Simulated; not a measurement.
# How long does MP2 take for Cd3Te3?

Cd3Te3 has 6 atoms, and is taken here as neutral and with spin multiplicity 1. A run at the MP2/def2-TZVP level (270 basis functions) took 24 s, on 2 threads of an AMD EPYC 7R13 (Zen 3), building on an earlier run. Every run below took under a minute.

Neighbour distances: Te–Te 2.85 Å, Cd–Te 2.71 to 3.50 Å, Cd–Cd 3.02 Å. Single points, run with an electronic-structure code. Settings: def2-TZVP (270 functions); no search from other starts; core potential; started from an earlier run. Each run used 2 threads of an AMD EPYC 7R13 (Zen 3).

| Method | Energy (hartree) | Correlation energy (hartree) | HOMO–LUMO gap (eV) | Dipole (D) | Wall time | Notes |
| --- | --- | --- | --- | --- | --- | --- |
| BLYP-D4 | −1307.33261 | – | 1.31 | – | 9.0 s |  |
| PBE-D4 | −1307.58835 | – | 1.40 | 0.43 | 10 s | also forces |
| r²SCAN-D4 | −1308.06181 | – | 1.72 | – | 16 s |  |
| PBE0-D4 | −1307.60143 | – | 2.95 | – | 19 s |  |
| r²SCAN0-D4 | −1307.86582 | – | 3.15 | – | 27 s |  |
| MP2 | −1304.67634 | −2.88981 | – | – | 24 s | 12 frozen orbitals |

No ratio to PBE-D4 is drawn for the higher levels, since the runs differ in settings.

The MP2 run was launched with `dft run in.yaml --threads 2 --pin off --events-out ev --progress --plain --max-ram 32768MiB --backend cpu`.

Each time is the wall time of a single run on a shared host, where other jobs can slow it. The times of the program are those of a development build of December 2026. Results belong to these settings; their convergence is not shown here.
